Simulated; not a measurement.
# The cost of calculations on Si2NH

Si2NH has 4 atoms, and is taken here as neutral and with spin multiplicity 1. A run at the CCSDT(Q)/cc-pVTZ level (112 basis functions) needed 28 s, on one NVIDIA H100 GPU and 2 threads of an AMD EPYC 7R13 (Zen 3).

Neighbour distances: Si–N 1.58 to 1.70 Å, Si–H 1.54 Å. Single points, computed with an electronic-structure code.

| Method | Basis | Energy (hartree) | Correlation energy (hartree) | Wall time | Hardware | Notes |
| --- | --- | --- | --- | --- | --- | --- |
| PBE | cc-pVTZ (112 functions) | −633.97640 | – | 5.5 s | 1 thread, AMD EPYC 7R13 (Zen 3) | unrestricted |
| r²SCAN | cc-pVTZ (112 functions) | −634.24647 | – | 17 s | 1 thread, AMD EPYC 7R13 (Zen 3) | unrestricted |
| HF | cc-pVTZ (112 functions) | −632.90149 | – | 11 s | 1 thread, AMD EPYC 7R13 (Zen 3) | unrestricted |
| B3LYP | cc-pVTZ (112 functions) | −634.37774 | – | 3.7 s | 1 thread, AMD EPYC 7R13 (Zen 3) | unrestricted |
| PBE0 | cc-pVTZ (112 functions) | −634.02194 | – | 8.0 s | 1 thread, AMD EPYC 7R13 (Zen 3) | unrestricted |
| ωB97M-V | cc-pVTZ (112 functions) | −634.29011 | – | 10 s | 1 thread, AMD EPYC 7R13 (Zen 3) | unrestricted |
| B2PLYP | cc-pVTZ (112 functions) | −634.06254 | – | 10 s | 1 thread, AMD EPYC 7R13 (Zen 3) | 11 frozen orbitals; unrestricted |
| MP2 | cc-pVDZ (55 functions) | −633.17022 | −0.31845 | 2.3 s | 1 thread, Arm Neoverse V1 | 11 frozen orbitals; unrestricted; also forces |
| RPA@PBE | cc-pVTZ (112 functions) | −633.53536 | −0.67269 | 8.5 s | 1 thread, AMD EPYC 7R13 (Zen 3) | 11 frozen orbitals; unrestricted |
| MRCISD+Q(8,8) | cc-pVDZ (55 functions) | −633.21590 | – | 14 s | 1 thread, Arm Neoverse V1 | frozen core |
| CCSD(T) | cc-pVTZ (112 functions) | −633.34002 | −0.43851 | 25 s | 1 × NVIDIA H100 + 2 threads, AMD EPYC 7R13 (Zen 3) | 11 frozen orbitals; unrestricted |
| CCSDT(Q) | cc-pVTZ (112 functions) | −633.34303 | −0.44300 | 28 s | 1 × NVIDIA H100 + 2 threads, AMD EPYC 7R13 (Zen 3) | 11 frozen orbitals |

No ratio to PBE/cc-pVTZ is drawn for the higher levels, because of different hardware or settings or searches for a lower state. ⟨S²⟩ of the unrestricted determinant reaches 0.27, against 0.00 for a pure spin state. The T1 diagnostic reaches 0.061, so coupled cluster is less dependable here than usual.

The CCSDT(Q)/cc-pVTZ run was launched with `dft run in.yaml --threads 2 --pin off --events-out ev --progress --plain --max-ram 24576MiB --backend cuda --devices 0, --max-vram 18GiB`.

Times are wall-clock times, each measured once on a host shared with other jobs, which makes it rough. Other jobs may have used the GPU too. The times of the program are those of a development build of December 2026. Unless noted, its times include a search for a lower state from other starts. Results belong to these settings; their convergence is not shown here.
